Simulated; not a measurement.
# SiNHSO at 2 levels of theory: results, times and hardware

SiNHSO (SMILES O=[Si]=[NH+][S-]) has 5 atoms, and is taken here as neutral and with spin multiplicity 1. A run at the r²SCAN-D4/def2-SVP level (69 basis functions) took 1.8 s, on 1 thread of an Arm Neoverse V1. Every run below took under ten seconds.

Neighbour distances: N–S 1.70 Å, Si–O 1.50 Å, Si–N 1.70 Å, N–H 1.02 Å. Single points, run with an electronic-structure code. Each one ran with 1 thread of an Arm Neoverse V1.

| Method | Basis | Energy (hartree) | Wall time | Notes |
| --- | --- | --- | --- | --- |
| r²SCAN-D4 | def2-SVP (69 functions) | −817.74947 | 1.8 s | no search from other starts |
| HF | STO-3G (29 functions) | −806.73700 | 0.18 s |  |

No cost ratio is given, since the runs differ in settings.

The r²SCAN-D4/def2-SVP run was launched with `dft run input.yaml --threads 1 --pin off --max-ram 2610MiB --events-out events.jsonl --progress --plain --runs-dir runs`.

Times are wall-clock times, each measured once on a shared host, where other jobs can slow it. The times of the program are those of a development build of December 2026. Unless noted, its times include a search for a lower state from other starts. The results hold for the settings shown, and need not be converged.
